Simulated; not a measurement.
# Timings for C4H3ClO: revPBE and r²SCAN

C4H3ClO (SMILES Clc1ccco1) has 9 atoms, and is taken here as neutral and with spin multiplicity 3, which need not be its ground state. A run at the r²SCAN-D4/def2-SVP level (103 basis functions) took 4.2 s, on 2 threads of an Intel Xeon at 2.7 GHz.

Neighbour distances: C–Cl 1.69 Å, C–O 1.34 to 1.36 Å, C–C 1.35 to 1.43 Å, C–H 1.08 Å. Single point with forces, computed with an electronic-structure code. Settings: STO-3G (37 functions); unrestricted. revPBE-D3(BJ) took 1.3 s on 4 threads of an Arm Neoverse V2. Result: energy −681.39595 hartree, dipole 1.44 D.

Another geometry was used too. Neighbour distances: C–Cl 1.70 Å, C–O 1.34 to 1.35 Å, C–C 1.36 to 1.42 Å, C–H 1.07 Å. Single point, run with an electronic-structure code. Settings: def2-SVP (103 functions); unrestricted; no search from other starts. r²SCAN-D4 took 4.2 s on 2 threads of an Intel Xeon at 2.7 GHz. Result: energy −689.00682 hartree.

The r²SCAN-D4/def2-SVP run was launched with `dft run input.yaml --threads 2 --pin off --max-ram 4350MiB --events-out events.jsonl --progress --plain --runs-dir runs`.

Times are wall-clock times, each measured once on a shared host, where other jobs can slow it. The program was a development build of December 2026, and later builds may differ in speed. Unless noted, its times include a search for a lower state from other starts. The results hold for the settings shown, and need not be converged.
